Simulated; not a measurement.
# How long does r²SCAN take for C4H3N3?

C4H3N3 (SMILES C#Cc1nnc[nH]1) has 10 atoms, and is taken here as neutral and with spin multiplicity 1. A run at the r²SCAN-D4/def2-SVP level (113 basis functions) needed 1.6 s, on 2 threads of an Arm Neoverse V2. Every run below took under ten seconds.

Neighbour distances include: N–N 1.33 Å, C–N 1.30 to 1.37 Å, C–C 1.20 to 1.40 Å, N–H 1.01 Å. Single points, run with an electronic-structure code. Each one ran with 2 threads of an Arm Neoverse V2.

| Method | Basis | Energy (hartree) | Wall time | Notes |
| --- | --- | --- | --- | --- |
| r²SCAN-D4 | def2-SVP (113 functions) | −317.97183 | 1.6 s | no search from other starts |
| HF | STO-3G (38 functions) | −312.45236 | 0.16 s |  |

No cost ratio is given, since the runs differ in settings.

The r²SCAN-D4/def2-SVP run was launched with `dft run input.yaml --threads 2 --pin off --max-ram 4350MiB --events-out events.jsonl --progress --plain --runs-dir runs`.

Each time is the wall time of a single run on a host shared with other jobs, which makes it rough. The times of the program are those of a development build of December 2026. Unless noted, its times include a search for a lower state from other starts. The results hold for the settings shown, and need not be converged.
